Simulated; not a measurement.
# How long does r²SCAN take for Zn3SbN3?

The system is a crystal of composition Zn3SbN3. A relaxation of cell and atoms at the r²SCAN+rVV10 level (7 atoms, 8×8×8 k mesh) finished in 68 s, on 4 threads of an Intel Xeon Platinum 8488C (Sapphire Rapids). Every run below took under five minutes.

Starting cell: 7 atoms, space group R3m, edges of 5.464 Å, angles of 115.7°, 12.22 Å³ per atom. Relaxation of cell and atoms, computed with an electronic-structure code. Further output: fields on a grid. Settings: plane waves to 500 eV with PAW; an 8×8×8 k mesh; no spin polarisation. r²SCAN+rVV10 took 68 s on 4 threads of an Intel Xeon Platinum 8488C (Sapphire Rapids). Result: relaxed volume 12.31 Å³/atom, gap 2.03 eV.

Starting cell: 7 atoms, space group R3m, edges of 4.857 Å, angles of 104.4°, 14.51 Å³ per atom. Relaxation of cell and atoms, computed with an electronic-structure code. Settings: plane waves to 420 eV with PAW; a 6×6×6 k mesh; no spin polarisation. PBEsol took 83 s on 4 threads of an Intel Xeon Platinum 8488C (Sapphire Rapids). Result: relaxed volume 12.22 Å³/atom, gap 1.63 eV.

The r²SCAN+rVV10 run was launched with `dft run input.yaml --threads 4 --pin off --max-ram 4608MiB --backend cpu --events-out ev --progress --plain --runs-dir out`.

Each time is the wall time of a single run on a shared host, where other jobs can slow it. The program was a development build of December 2026, and later builds may differ in speed. Gaps are read on the k mesh, which can miss the band edges. Results belong to these settings; their convergence is not shown here.
